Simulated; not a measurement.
What PBE and PBE0 cost for Be8Se8

Be8Se8 has 16 atoms, and is taken here as neutral and with spin multiplicity 1. A run at the PBE0-D4/def2-SVP level (328 basis functions) finished in 36 s, on 4 threads of an Arm Neoverse V2, building on an earlier run. Every run below took under a minute.

Neighbour distances: Be–Se 2.00 to 2.46 Å, Be–Be 2.33 to 2.38 Å. Single points, run with an electronic-structure code. Settings: no search from other starts. Each run used 4 threads of an Arm Neoverse V2.

Method     Basis                     Energy (hartree)  HOMO–LUMO gap (eV)  Dipole (D)  Wall time  Notes
PBE-D4     def2-SVP (328 functions)  −19325.68193      2.09                2.54        16 s       started from an earlier run; also forces
r²SCAN-D4  def2-SVP (328 functions)  −19328.67568      2.46                –           29 s       started from an earlier run
HF         6-31G (288 functions)     −19313.70765      8.56                –           21 s
B3LYP-D4   6-31G (288 functions)     −19328.64204      3.41                –           26 s
PBE0-D4    def2-SVP (328 functions)  −19326.34701      3.65                –           36 s       started from an earlier run

On like hardware and at like settings, B3LYP-D4/6-31G took about 1.3 times as long as HF/6-31G. No ratio to HF/6-31G is drawn for PBE0-D4/def2-SVP, since the runs differ in settings.

The PBE0-D4/def2-SVP run was launched with:
    dft run in.yaml --threads 4 --pin off --events-out ev --progress --plain --max-ram 6963MiB

Each time is the wall time of a single run on a host shared with other jobs, which makes it rough. The program was a development build of December 2026, and later builds may differ in speed. The results hold for the settings shown, and need not be converged.
